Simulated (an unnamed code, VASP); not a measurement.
# What HSE06 cost for Sr9Ti7O24

The system is a supercell of composition Sr9Ti7O24. A run at the HSE06 level (40 atoms, 1×1×1 shifted k mesh) needed 23 s in the unnamed code, on one NVIDIA GB300 GPU and 8 threads of an Arm Neoverse V2.

Cell: 40 atoms, edges of 7.783 Å, angles of 90°, 11.79 Å³ per atom. Single point with forces, populations and analysis of states, run with the unnamed code. Settings: plane waves to 420 eV with PAW; a 1×1×1 shifted k mesh; no spin polarisation; symmetry off. HSE06 took 23 s on one NVIDIA GB300 GPU and 8 threads of an Arm Neoverse V2. Result: gap 0.43 eV, largest force 0.302 eV/Å.

At one k point in this cell, the results of HSE06 may be off.

The cell is the same as above. Single point with forces and stress, run with VASP 6.6.1. Settings: plane waves to 520 eV with PAW (O, Sr_sv, Ti_sv); a 1×1×1 shifted k mesh; no spin polarisation; symmetry off. PBEsol result: gap 0.04 eV, pressure 10.1 GPa, largest force 0.228 eV/Å.

The HSE06 run was launched with `dft run in.yaml --threads 8 --pin off --max-ram 118750MiB --runs-dir r --events-out ev --progress --plain --backend cuda --devices 0,`.

Times are wall-clock times, each measured once on a shared host, where other jobs can slow it. Other jobs may have used the GPU too. The times of the unnamed code are those of a development build of December 2026. Gaps lie between the cell's highest filled and lowest empty level on the k mesh. The 1×1×1 mesh is coarse, and a denser one would cost more. The results hold for the settings shown, and need not be converged.
